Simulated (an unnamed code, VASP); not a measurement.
PBEsol and r²SCAN for KNa4Cl5

The system is a crystal of composition KNa4Cl5. A relaxation of cell and atoms at the r²SCAN+rVV10 level (10 atoms, 6×6×4 k mesh) took 1.7 min in the unnamed code, on 4 threads of an Arm Neoverse V1.

Starting cell: 10 atoms, space group C2/m, edges of 7.024, 7.024 and 9.984 Å, angles of 118.1°, 118.1° and 33.4°, 23.65 Å³ per atom. Relaxation of cell and atoms, run with the unnamed code. Settings: plane waves to 500 eV with PAW; a 6×6×4 k mesh; no spin polarisation. r²SCAN+rVV10 took 1.7 min on 4 threads of an Arm Neoverse V1. Result: relaxed volume 23.29 Å³/atom, gap 5.84 eV.

The cell is the same as at the start above. Single point with forces and stress, run with VASP 6.6.1. Settings: plane waves to 500 eV with PAW (Cl, K_sv, Na_pv); a 6×6×4 k mesh; no spin polarisation; PBEsol. Result: gap 4.94 eV, pressure 0.0 GPa, largest force 0.007 eV/Å.

The r²SCAN+rVV10 run was launched with:
    dft run input.yaml --threads 4 --pin off --max-ram 4608MiB --backend cpu --events-out ev --progress --plain --runs-dir out

Each time is the wall time of a single run on a shared host, where other jobs can slow it. The unnamed code was a development build of December 2026, and later builds may differ in speed. Gaps are read on the k mesh, which can miss the band edges. The results hold for the settings shown, and need not be converged.
